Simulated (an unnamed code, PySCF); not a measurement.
How long does CCSD(T) take for C3H10Ti?

C3H10Ti has 14 atoms, and is taken here as neutral and with spin multiplicity 1. A run at the CCSD(T)/def2-TZVP level (198 basis functions) needed 84 s in the unnamed code, on 4 threads of an Arm Neoverse V1, building on an earlier run.

Neighbour distances: Ti–C 2.04 Å, Ti–H 1.71 Å, C–H 1.10 to 1.11 Å. Single points, run with the unnamed code. Settings: def2-TZVP (198 functions); no search from other starts; started from an earlier run. Each run used 4 threads of an Arm Neoverse V1.

Method      Energy (hartree)  Correlation energy (hartree)  HOMO–LUMO gap (eV)  Dipole (D)  Wall time  Notes
PBE-D4      −969.40617        –                             3.49                –           2.1 s
revPBE-D4   −969.69460        –                             3.54                –           2.0 s
r²SCAN-D4   −969.69190        –                             4.04                1.10        5.0 s      also forces
HF          −967.79701        –                             13.17               –           1.4 s
HSE06-D4    −969.41908        –                             5.40                –           3.0 s
PBE0-D4     −969.43610        –                             6.20                –           2.9 s
r²SCAN0-D4  −969.64189        –                             6.54                –           4.7 s
RPA@PBE     −969.24853        −1.53081                      –                   –           4.5 s      8 frozen orbitals
CCSD(T)     −968.81184        −1.01482                      –                   –           84 s       8 frozen orbitals

No ratio to PBE-D4 is drawn for the higher levels, because of different settings or a start from an earlier run.

Another geometry was used too. Neighbour distances: Ti–C 2.09 Å, Ti–H 1.67 Å, C–H 1.10 Å. Single points, run with PySCF 2.14.0. Each one ran with 1 thread of an Intel Xeon at 2.7 GHz.

Method  Basis                     Energy (hartree)  HOMO–LUMO gap (eV)  Dipole (D)  Notes
BLYP    def2-SVP (123 functions)  −969.48954        3.29                0.81        also forces
HF      def2-SVP (123 functions)  −967.54474        12.71               0.35        also forces
PBE0    def2-SVP (123 functions)  −969.18110        5.96                0.62        also forces
B2PLYP  6-31G** (126 functions)   −969.31773        –                   –           8 frozen orbitals

At the same numerical settings on the same kind of machine, PBE0/def2-SVP took about as long as BLYP/def2-SVP. No ratio to BLYP/def2-SVP is drawn for B2PLYP/6-31G**, since the runs differ in settings.

The CCSD(T)/def2-TZVP run was launched with:
    dft run in.yaml --threads 4 --pin off --events-out ev --progress --plain --max-ram 3916MiB

Times are wall-clock times, each measured once on a host shared with other jobs, which makes it rough. The times of the unnamed code are those of a development build of December 2026. Results belong to these settings; their convergence is not shown here.
